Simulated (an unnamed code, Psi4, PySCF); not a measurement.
How long does CCSD(T) take for C2H4O2?

C2H4O2 has 8 atoms, and is taken here as neutral and with spin multiplicity 1. A run at the CCSD(T)/cc-pVQZ level (340 basis functions) took 14 s in the unnamed code, on one NVIDIA H100 GPU and 2 threads of an AMD EPYC 7R13 (Zen 3).

Neighbour distances: C–O 1.22 to 1.36 Å, C–C 1.50 Å, O–H 0.98 Å, C–H 1.09 Å. Single points, computed with the unnamed code.

Method         Basis                    Energy (hartree)  Correlation energy (hartree)  HOMO–LUMO gap (eV)  Wall time  Hardware                                            Notes
LDA            cc-pVQZ (340 functions)  −227.39845        –                             –                   6.5 s      1 × NVIDIA H100 + 2 threads, AMD EPYC 7R13 (Zen 3)
PBE            cc-pVQZ (340 functions)  −228.93940        –                             5.36                3.1 s      1 × NVIDIA H100 + 2 threads, AMD EPYC 7R13 (Zen 3)
r²SCAN         cc-pVQZ (340 functions)  −229.07655        –                             –                   4.1 s      1 × NVIDIA H100 + 2 threads, AMD EPYC 7R13 (Zen 3)
HF             cc-pVQZ (340 functions)  −227.91700        –                             –                   13 s       1 thread, AMD EPYC 7R13 (Zen 3)                     unrestricted
B3LYP          cc-pVQZ (340 functions)  −229.20059        –                             –                   6.0 s      1 × NVIDIA H100 + 2 threads, AMD EPYC 7R13 (Zen 3)
PBE0           cc-pVQZ (340 functions)  −228.94079        –                             8.21                6.0 s      1 × NVIDIA H100 + 2 threads, AMD EPYC 7R13 (Zen 3)
ωB97M-V        cc-pVQZ (340 functions)  −229.11479        –                             12.54               4.4 s      1 × NVIDIA H100 + 2 threads, AMD EPYC 7R13 (Zen 3)
B2PLYP         cc-pVQZ (340 functions)  −229.04653        –                             –                   3.4 s      1 × NVIDIA H100 + 2 threads, AMD EPYC 7R13 (Zen 3)  4 frozen orbitals
RPA@PBE        cc-pVQZ (340 functions)  −229.22849        −1.36166                      –                   7.5 s      1 × NVIDIA H100 + 2 threads, AMD EPYC 7R13 (Zen 3)  4 frozen orbitals
MRCISD+Q(8,8)  6-31G (44 functions)     −228.15071        –                             –                   16 s       1 × NVIDIA H100 + 2 threads, AMD EPYC 7R13 (Zen 3)  frozen core
CCSD(T)        cc-pVQZ (340 functions)  −228.82366        −0.90666                      –                   14 s       1 × NVIDIA H100 + 2 threads, AMD EPYC 7R13 (Zen 3)  4 frozen orbitals
BCCD(T)        cc-pVQZ (340 functions)  −228.82399        −0.90699                      –                   11 s       1 × NVIDIA H100 + 2 threads, AMD EPYC 7R13 (Zen 3)  4 frozen orbitals
CCSDT(Q)       cc-pVDZ (76 functions)   −228.51969        −0.68917                      –                   16 s       1 × NVIDIA H100 + 2 threads, AMD EPYC 7R13 (Zen 3)  4 frozen orbitals
CCSDTQ         STO-3G (24 functions)    −225.06076        −0.25278                      –                   64 s       1 thread, AMD EPYC 7R13 (Zen 3)                     4 frozen orbitals

No ratio to PBE/cc-pVQZ is drawn for the higher levels, because of different hardware or settings or a GPU on a shared host.

Another geometry was used too. Neighbour distances: C–O 1.20 to 1.35 Å, C–C 1.50 Å, O–H 0.97 Å, C–H 1.09 Å. Single points, computed with PySCF 2.14.0.

Method     Basis                      Energy (hartree)  Correlation energy (hartree)  HOMO–LUMO gap (eV)  Dipole (D)  Notes
PBE        6-311+G** (112 functions)  −228.90310        –                             5.49                1.69
r²SCAN     6-311+G** (112 functions)  −229.04095        –                             6.10                1.75
PBE0       6-311+G** (112 functions)  −228.90584        –                             8.33                1.75
B2PLYP     6-311+G** (112 functions)  −228.95880        –                             –                   –           4 frozen orbitals
MP2        def2-SVP (76 functions)    −228.27663        −0.63646                      –                   –           4 frozen orbitals; also forces
G₀W₀@BP86  aug-pc-1 (128 functions)   –                 –                             10.50               –
CCSD(T)    6-311+G** (112 functions)  −228.61295        −0.73107                      –                   –           4 frozen orbitals

The GW gap is that between quasiparticle levels.

The geometry is the same as just above. Single points, computed with Psi4 1.11. Settings: 6-311+G** (112 functions).

Method  Energy (hartree)  Correlation energy (hartree)  HOMO–LUMO gap (eV)  Dipole (D)  Notes
PBE     −228.90310        –                             5.49                1.69        also forces
r²SCAN  −229.04094        –                             6.10                1.75        also forces
HF      −227.88187        –                             14.27               1.96        also forces
HSE06   −228.92625        –                             7.53                1.75        also forces
B2PLYP  −228.95880        –                             –                   –           4 frozen orbitals; density fitting for correlation
MP2     −228.56757        −0.68570                      –                   –           4 frozen orbitals
MP3     −228.57536        −0.69349                      –                   –           4 frozen orbitals
CCSD    −228.58735        −0.70548                      –                   –           4 frozen orbitals

MP2 gives 97 % of the correlation energy of CCSD.

Neighbour distances at the start: C–O 1.22 to 1.36 Å, C–C 1.51 Å, O–H 0.98 Å, C–H 1.10 to 1.11 Å. Geometry optimisations, computed with the unnamed code.

Method     Basis                       Energy (hartree)  Dipole (D)  Wall time  Hardware                                                 Notes
PBE-D4     def2-SVP (76 functions)     −228.66388        1.57        12 s       2 threads, Intel Xeon at 2.5 GHz (Skylake/Cascade Lake)
r²SCAN-D4  def2-TZVPP (180 functions)  −229.06910        1.75        19 s       4 threads, Arm Neoverse V1
B3LYP-D4   def2-TZVPP (180 functions)  −229.19818        1.74        13 s       4 threads, Arm Neoverse V1
B2PLYP     def2-TZVPP (180 functions)  −229.02124        –           2.1 min    4 threads, AMD EPYC (Zen 3)                              4 frozen orbitals

No ratio to PBE-D4/def2-SVP is drawn for r²SCAN-D4/def2-TZVPP, B3LYP-D4/def2-TZVPP or B2PLYP/def2-TZVPP, since the runs differ in hardware and settings.

The CCSD(T)/cc-pVQZ run was launched with:
    dft run in.yaml --threads 2 --pin off --events-out ev --progress --plain --max-ram 24576MiB --backend cuda --devices 0, --max-vram 18GiB

Each time is the wall time of a single run on a host shared with other jobs, which makes it rough. Other jobs may have used the GPU too. The unnamed code was a development build of December 2026, and later builds may differ in speed. Unless noted, its times include a search for a lower state from other starts. The results hold for the settings shown, and need not be converged.
